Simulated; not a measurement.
What PBE and PBE0 cost for Ga3P3H6F6

Ga3P3H6F6 has 18 atoms, and is taken here with a charge of +1 and with spin multiplicity 2. A run at the PBE0-D4/def2-SVP level (264 basis functions) finished in 30 s, on 4 threads of an Arm Neoverse V2. Every run below took under a minute.

Neighbour distances: Ga–P 2.36 to 2.39 Å, Ga–F 1.75 to 1.80 Å, P–H 1.41 to 1.42 Å. Single points, run with an electronic-structure code. Settings: def2-SVP (264 functions); unrestricted; no search from other starts. Hardware for each run: 4 threads of an Arm Neoverse V2.

Method   Energy (hartree)  Wall time  Notes
PBE-D4   −7397.89325       13 s       started from an earlier run
PBE0-D4  −7398.07698       30 s

No cost ratio is given, since the runs differ in settings.

The PBE0-D4 run was launched with:
    dft run in.yaml --threads 4 --pin off --events-out ev --progress --plain --max-ram 6963MiB

Each time is the wall time of a single run on a host shared with other jobs, which makes it rough. The times of the program are those of a development build of December 2026. The results hold for the settings shown, and need not be converged.
